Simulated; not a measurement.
# The cost of calculations on SrCd2C2

The system is a crystal of composition SrCd2C2. A run at the r²SCAN level (5 atoms, 6×6×6 k mesh) took 14 s, on 1 thread of an Arm Neoverse V1.

Starting cell: 5 atoms, space group I4/mmm, edges of 6.965 Å, angles of 147°, 147° and 47.3°, 19.95 Å³ per atom. Relaxation of cell and atoms, computed with an electronic-structure code. Settings: plane waves to 420 eV with PAW; a 12×12×12 k mesh; no spin polarisation. PBEsol took 1.8 min on 1 thread of an Arm Neoverse V1. Result: relaxed volume 19.98 Å³/atom, no gap.

Another cell: 5 atoms, space group I4/mmm, edges of 6.082 Å, angles of 140°, 140° and 57.8°, 18.40 Å³ per atom. Single point with forces and stress, computed with an electronic-structure code. Settings: plane waves to 500 eV with PAW; a 6×6×6 k mesh; no spin polarisation. r²SCAN took 14 s on 1 thread of an Arm Neoverse V1. Result: no gap, pressure −7.1 GPa, largest force 0.533 eV/Å.

The forces show that the atoms are well away from equilibrium.

The r²SCAN run was launched with `dft run input.yaml --threads 1 --pin off --max-ram 2560MiB --backend cpu --events-out ev --progress --plain --runs-dir out`.

Each time is the wall time of a single run on a shared host, where other jobs can slow it. The program was a development build of December 2026, and later builds may differ in speed. The results hold for the settings shown, and need not be converged.
